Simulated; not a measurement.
# The cost of calculations on C8H22Al2O2

C8H22Al2O2 has 34 atoms, and is taken here with a charge of +1 and with spin multiplicity 2. A run at the PBE0-D4/def2-SVP level (286 basis functions) took 15 s, on 4 threads of an Arm Neoverse V2. Every run below took under a minute.

Neighbour distances include: Al–Al 2.86 Å, Al–O 1.88 Å, Al–C 1.97 Å, C–C 1.54 Å. Single points, computed with an electronic-structure code. Settings: def2-SVP (286 functions); unrestricted; no search from other starts. Each one ran with 4 threads of an Arm Neoverse V2.
- PBE-D4 (started from an earlier run): 11 s; energy −951.96213 hartree
- PBE0-D4: 15 s; energy −952.06670 hartree

No ratio is drawn from the two times, since the runs differ in settings.

The PBE0-D4 run was launched with `dft run in.yaml --threads 4 --pin off --events-out ev --progress --plain --max-ram 6963MiB`.

Times are wall-clock times, each measured once on a host shared with other jobs, which makes it rough. The program was a development build of December 2026, and later builds may differ in speed. The results hold for the settings shown, and need not be converged.
